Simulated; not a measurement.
# C2H7Si: results and run times by method

C2H7Si (SMILES C[CH+][SiH3]) has 10 atoms, and is taken here with a charge of +1 and with spin multiplicity 1. A run at the CCSD(T)/def2-TZVPP level (202 basis functions) finished in 52 s, on 2 threads of an Arm Neoverse V1.

Neighbour distances: Si–C 1.93 Å, C–C 1.39 Å, Si–H 1.48 Å, C–H 1.09 to 1.25 Å. Single points, computed with an electronic-structure code. Settings: def2-TZVPP (202 functions). Hardware for each run: 2 threads of an Arm Neoverse V1.
- PBE-D4: 2.3 s; energy −369.33070 hartree
- r²SCAN-D4: 5.0 s; energy −369.51729 hartree
- B3LYP-D4: 2.8 s; energy −369.63563 hartree
- PBE0-D4: 2.8 s; energy −369.37555 hartree, HOMO–LUMO gap 6.85 eV
- ωB97M-V: 9.5 s; energy −369.51968 hartree
- CCSD(T) (7 frozen orbitals): 52 s; energy −368.97015 hartree, correlation energy −0.50829 hartree

With matching settings and hardware, r²SCAN-D4 took about 2.1 times as long as PBE-D4, ωB97M-V about 4.1 times and CCSD(T) about 22 times.

The CCSD(T) run was launched with `dft run in.yaml --threads 2 --pin off --events-out ev --progress --plain --max-ram 4352MiB`.

Times are wall-clock times, each measured once on a host shared with other jobs, which makes it rough. The program was a development build of December 2026, and later builds may differ in speed. Unless noted, its times include a search for a lower state from other starts. The results hold for the settings shown, and need not be converged.
